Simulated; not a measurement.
# Timings for CH4AlBSi: PBE, CCSD(T) and more

CH4AlBSi has 8 atoms, and is taken here as neutral and with spin multiplicity 1. A run at the CCSD(T)/def2-TZVPP level (202 basis functions) took 33 s, on 2 threads of an Arm Neoverse V2. Every run below took under a minute.

Neighbour distances include: Al–Si 2.63 Å, Si–C 1.68 Å, Al–C 1.88 Å, Al–B 2.22 Å. Single points, computed with an electronic-structure code. Settings: def2-TZVPP (202 functions). Each one ran with 2 threads of an Arm Neoverse V2.
- PBE-D4: 2.2 s; energy −596.86641 hartree
- r²SCAN-D4: 4.9 s; energy −597.14648 hartree
- B3LYP-D4: 2.7 s; energy −597.29990 hartree
- PBE0-D4: 2.8 s; energy −596.92211 hartree, HOMO–LUMO gap 4.90 eV
- ωB97M-V: 9.5 s; energy −597.17001 hartree
- CCSD(T) (12 frozen orbitals): 33 s; energy −596.19684 hartree, correlation energy −0.52768 hartree

On like hardware and at like settings, r²SCAN-D4 took about 2.2 times as long as PBE-D4, ωB97M-V about 4.3 times and CCSD(T) about 15 times.

The CCSD(T) run was launched with `dft run in.yaml --threads 2 --pin off --events-out ev --progress --plain --max-ram 4352MiB`.

Times are wall-clock times, each measured once on a host shared with other jobs, which makes it rough. The times of the program are those of a development build of December 2026. Unless noted, its times include a search for a lower state from other starts. The results hold for the settings shown, and need not be converged.
